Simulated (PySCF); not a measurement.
C7H13Al: results and run times by method

C7H13Al has 21 atoms, and is taken here as neutral and with spin multiplicity 1. An NMR calculation at the PBE0/pcSseg-1 level (208 basis functions) needed 35 s in PySCF, on 1 thread of an Arm Neoverse V2. Every run below took under five minutes.

Neighbour distances: Al–C 1.94 to 2.24 Å, C–C 1.36 to 1.52 Å, Al–H 1.59 Å, C–H 1.09 to 1.10 Å. TDDFT calculation with polarisability, computed with PySCF 2.14.0 (with in-house routines). Settings: def2-SVPD (268 functions); density fitting; continuum solvent, acetone. CAM-B3LYP (6 singlets) took 73 s on 1 thread of an Arm Neoverse V2. Result: lowest singlet excitation 5.35 eV, HOMO–LUMO gap 8.32 eV.

The geometry is the same as above. NMR calculation, computed with PySCF 2.14.0 (with in-house routines). Settings: pcSseg-1 (208 functions); density fitting; continuum solvent, water. PBE0 took 35 s on 1 thread of an Arm Neoverse V2. Result: mean C shielding 142.9 ppm, mean H shielding 29.38 ppm, HOMO–LUMO gap 6.14 eV.

Times are wall-clock times, each measured once on a shared host, where other jobs can slow it. Results belong to these settings; their convergence is not shown here.
